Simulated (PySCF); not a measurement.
# C4H5Cl2NO at 2 levels of theory: results, times and hardware

C4H5Cl2NO (SMILES N#CCC(O)C(Cl)Cl) has 13 atoms, and is taken here as neutral and with spin multiplicity 1. A run at the B3LYP/def2-SVP level (145 basis functions) finished in 8.9 s in PySCF, on 1 thread of an Arm Neoverse V1. Every run below took under a minute.

Neighbour distances include: C–Cl 1.78 Å, C–O 1.39 Å, C–N 1.14 Å, C–C 1.44 to 1.55 Å. NMR calculation, run with PySCF 2.14.0 (with in-house routines). Settings: pcSseg-1 (175 functions); density fitting; continuum solvent, dimethylsulfoxide. mPW1PW91 took 22 s on 1 thread of an Arm Neoverse V1. Result: mean C shielding 106.8 ppm, mean H shielding 27.92 ppm, HOMO–LUMO gap 8.39 eV.

The geometry is the same as above. Single point, run with PySCF 2.14.0 (with in-house routines). Settings: def2-SVP (145 functions); density fitting; continuum solvent, dimethylsulfoxide. B3LYP took 8.9 s on 1 thread of an Arm Neoverse V1. Result: energy −1205.31686 hartree, HOMO–LUMO gap 8.07 eV, dipole 2.54 D.

Times are wall-clock times, each measured once on a shared host, where other jobs can slow it. The results hold for the settings shown, and need not be converged.
